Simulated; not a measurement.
What PBE and CCSD(T) cost for CH7ISi2

CH7ISi2 (SMILES [SiH3]C[SiH2]I) has 11 atoms, and is taken here as neutral and with spin multiplicity 1. A run at the CCSD(T)/def2-TZVPP level (263 basis functions) took 4.3 min, on 4 threads of an Arm Neoverse V1.

Neighbour distances: Si–I 2.45 Å, Si–C 1.86 to 1.88 Å, Si–H 1.48 to 1.49 Å, C–H 1.09 Å. Single points, computed with an electronic-structure code. Settings: core potential. Each run used 4 threads of an Arm Neoverse V1.

Method     Basis                       Energy (hartree)  Correlation energy (hartree)  HOMO–LUMO gap (eV)  Dipole (D)  Wall time  Notes
PBE-D4     def2-TZVPP (263 functions)  −918.71648        –                             4.96                1.32        3.1 s      also forces
r²SCAN-D4  def2-TZVPP (263 functions)  −919.12877        –                             5.56                1.39        6.5 s      also forces
PBE0-D4    def2-TZVPP (263 functions)  −918.81446        –                             6.92                –           4.1 s
ωB97M-V    def2-TZVPP (263 functions)  −918.99314        –                             10.81               1.43        15 s       also forces
ωB97X-V    def2-TZVPP (263 functions)  −918.97865        –                             11.18               –           11 s
B2PLYP     def2-TZVPP (263 functions)  −918.63704        –                             –                   –           7.0 s      15 frozen orbitals
MP2        def2-QZVPP (489 functions)  −917.70958        −1.12880                      –                   –           35 s       15 frozen orbitals
CCSD(T)    def2-TZVPP (263 functions)  −917.53536        −0.97581                      –                   –           4.3 min    15 frozen orbitals

At the same numerical settings on the same kind of machine, r²SCAN-D4/def2-TZVPP took about 2.1 times as long as PBE-D4/def2-TZVPP, and ωB97M-V/def2-TZVPP about 4.9 times. No ratio to PBE-D4/def2-TZVPP is drawn for the other higher levels, since the runs differ in settings.

The CCSD(T)/def2-TZVPP run was launched with:
    dft run in.yaml --threads 4 --pin off --events-out ev --progress --plain --max-ram 10444MiB

Times are wall-clock times, each measured once on a shared host, where other jobs can slow it. The program was a development build of December 2026, and later builds may differ in speed. Unless noted, its times include a search for a lower state from other starts. The results hold for the settings shown, and need not be converged.
